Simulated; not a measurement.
# What PBE and PBE0 cost for Na2Cl

Na2Cl has 3 atoms, and is taken here with a charge of +1 and with spin multiplicity 1. A run at the PBE0-D4/def2-TZVPD level (116 basis functions) took 6.3 s, on 1 thread of an Arm Neoverse N1. Every run below took under ten seconds.

Neighbour distances: Na–Cl 2.96 Å. No bond of normal length joins Na and NaCl, which come within 3.52 Å. Single points with forces, run with an electronic-structure code. Settings: def2-TZVPD (116 functions).
- PBE-D4: 3.1 s on 1 thread of an Arm Neoverse V1; energy −784.26025 hartree
- PBE0-D4: 6.3 s on 1 thread of an Arm Neoverse N1; energy −784.32737 hartree

No ratio is drawn from the two times, since the runs differ in hardware.

The PBE0-D4 run was launched with `dft run input.yaml --threads 1 --pin off --max-ram 2560MiB --backend cpu --events-out ev --progress --plain --runs-dir out`.

Each time is the wall time of a single run on a shared host, where other jobs can slow it. The times of the program are those of a development build of December 2026. Unless noted, its times include a search for a lower state from other starts. Results belong to these settings; their convergence is not shown here.
